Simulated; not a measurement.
What PBE and CCSD(T) cost for C2H2B

C2H2B has 5 atoms, and is taken here as neutral and with spin multiplicity 2. A run at the CCSD(T)/def2-TZVPP level (121 basis functions) finished in 22 s, on 2 threads of an Arm Neoverse V1. Every run below took under a minute.

Neighbour distances: B–C 1.43 to 1.46 Å, C–H 1.09 Å. Single points, computed with an electronic-structure code. Settings: def2-TZVPP (121 functions); unrestricted. Each one ran with 2 threads of an Arm Neoverse V1.

Method     Energy (hartree)  Correlation energy (hartree)  Wall time  Notes
PBE-D4     −101.92181        –                             6.0 s
r²SCAN-D4  −102.00101        –                             18 s
B3LYP-D4   −102.08115        –                             4.7 s
PBE0-D4    −101.92923        –                             6.0 s
ωB97M-V    −102.01819        –                             9.5 s
CCSD(T)    −101.81707        −0.38704                      22 s       3 frozen orbitals

No ratio to PBE-D4 is drawn for the higher levels, because of different settings or searches for a lower state. ⟨S²⟩ of the unrestricted determinant reaches 1.48, against 0.75 for a pure spin state. The T1 diagnostic reaches 0.056, so coupled cluster is less dependable here than usual.

The CCSD(T) run was launched with:
    dft run in.yaml --threads 2 --pin off --events-out ev --progress --plain --max-ram 4352MiB

Each time is the wall time of a single run on a host shared with other jobs, which makes it rough. The program was a development build of December 2026, and later builds may differ in speed. Unless noted, its times include a search for a lower state from other starts. Results belong to these settings; their convergence is not shown here.
